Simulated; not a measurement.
# Timings for BNH6O: r²SCAN, CCSD(T) and more

BNH6O (SMILES [BH3-][OH+]N) has 9 atoms, and is taken here as neutral and with spin multiplicity 1. A run at the CCSD(T)/def2-TZVP level (129 basis functions) finished in 28 s, on 1 thread of an Intel Xeon at 2.5 GHz (Skylake/Cascade Lake).

Neighbour distances include: N–O 1.44 Å, B–O 1.67 Å, O–H 0.97 Å, N–H 1.02 Å. Single points, computed with an electronic-structure code. Each run used 1 thread of an Intel Xeon at 2.5 GHz (Skylake/Cascade Lake).

| Method | Basis | Energy (hartree) | Wall time | Notes |
| --- | --- | --- | --- | --- |
| r²SCAN-D4 | def2-SVP (72 functions) | −158.13169 | 3.3 s | no search from other starts |
| HF | STO-3G (21 functions) | −155.38656 | 0.43 s |  |

No cost ratio is given, since the runs differ in settings.

Another geometry was used too. Neighbour distances include: N–O 1.43 Å, B–O 1.65 Å, O–H 0.97 Å, N–H 1.02 to 1.03 Å. Single point, computed with an electronic-structure code. Settings: def2-TZVP (129 functions). CCSD(T) (3 frozen orbitals) took 28 s on 1 thread of an Intel Xeon at 2.5 GHz (Skylake/Cascade Lake). Result: energy −158.09478 hartree, correlation energy −0.63561 hartree.

The CCSD(T)/def2-TZVP run was launched with `dft run input.yaml --threads 1 --pin off --max-ram 2610MiB --events-out events.jsonl --progress --plain --runs-dir runs`.

Each time is the wall time of a single run on a host shared with other jobs, which makes it rough. The program was a development build of December 2026, and later builds may differ in speed. Unless noted, its times include a search for a lower state from other starts. Results belong to these settings; their convergence is not shown here.
